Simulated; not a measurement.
# The cost of calculations on C4H7BF2O

C4H7BF2O (SMILES CC1(B(F)F)CC1O) has 15 atoms, and is taken here as neutral and with spin multiplicity 1. A run at the CCSD(T)/def2-SVP level (147 basis functions) finished in 72 s, on 4 threads of an Arm Neoverse N1. Every run below took under five minutes.

Neighbour distances include: C–O 1.38 Å, B–F 1.32 to 1.33 Å, C–C 1.47 to 1.54 Å, B–C 1.54 Å. Single points, computed with an electronic-structure code. Hardware for each run: 4 threads of an Arm Neoverse N1.

| Method | Basis | Energy (hartree) | Correlation energy (hartree) | Wall time | Notes |
| --- | --- | --- | --- | --- | --- |
| MP2 | def2-TZVPP (346 functions) | −455.76332 | −1.49933 | 15 s | 8 frozen orbitals |
| CCSD(T) | def2-SVP (147 functions) | −454.99567 | −1.26886 | 72 s | 8 frozen orbitals |

No ratio is drawn from the two times, since the runs differ in settings.

Another geometry was used too. Neighbour distances include: C–O 1.39 Å, B–F 1.32 Å, C–C 1.49 to 1.53 Å, B–C 1.55 Å. Single point, computed with an electronic-structure code. Settings: def2-SVP (147 functions); no search from other starts. r²SCAN-D4 took 3.3 s on 4 threads of an Arm Neoverse N1. Result: energy −455.92343 hartree.

The CCSD(T)/def2-SVP run was launched with `dft run input.yaml --threads 4 --pin off --max-ram 7830MiB --events-out events.jsonl --progress --plain --runs-dir runs`.

Times are wall-clock times, each measured once on a shared host, where other jobs can slow it. The program was a development build of December 2026, and later builds may differ in speed. Unless noted, its times include a search for a lower state from other starts. Results belong to these settings; their convergence is not shown here.
